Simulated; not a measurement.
# Cr3S4: results and run times by method

Cr3S4 has 7 atoms, and is taken here with a charge of −1 and with spin multiplicity 2. A run at the RPA@PBE/def2-SVPD level (210 basis functions) needed 24 s, on 4 threads of an Arm Neoverse V1, building on an earlier run. Every run below took under five minutes.

Neighbour distances: Cr–Cr 2.48 to 2.54 Å, Cr–S 2.18 to 2.38 Å, S–S 2.11 Å. Single points, computed with an electronic-structure code. Settings: unrestricted. Each run used 4 threads of an Arm Neoverse V1.

| Method | Basis | Energy (hartree) | Correlation energy (hartree) | Wall time | Notes |
| --- | --- | --- | --- | --- | --- |
| PBE-D4 | def2-SVP (165 functions) | −4724.25426 | – | 2.5 min | started from an earlier run |
| r²SCAN-D4 | def2-SVP (165 functions) | −4725.43954 | – | 29 s | no search from other starts; started from an earlier run |
| HF | STO-3G (90 functions) | −4669.91944 | – | 13 s | no search from other starts |
| PBE0-D4 | def2-SVP (165 functions) | −4724.38260 | – | 26 s | no search from other starts; started from an earlier run |
| MP2 | def2-SVPD (210 functions) | −4720.73734 | −1.33194 | 49 s | 35 frozen orbitals; no search from other starts; started from an earlier run |
| RPA@PBE | def2-SVPD (210 functions) | −4721.47663 | −2.53986 | 24 s | 35 frozen orbitals; no search from other starts; started from an earlier run |

No ratio to PBE-D4/def2-SVP is drawn for the higher levels, since the runs differ in settings. The highest filled level lies above zero in at least one run, where the extra charge is then held only by the finite basis. ⟨S²⟩ of the unrestricted determinant reaches 6.51, against 0.75 for a pure spin state.

The RPA@PBE/def2-SVPD run was launched with `dft run in.yaml --threads 4 --pin off --events-out ev --progress --plain --max-ram 4787MiB`.

Times are wall-clock times, each measured once on a host shared with other jobs, which makes it rough. The program was a development build of December 2026, and later builds may differ in speed. Unless noted, its times include a search for a lower state from other starts. Results belong to these settings; their convergence is not shown here.
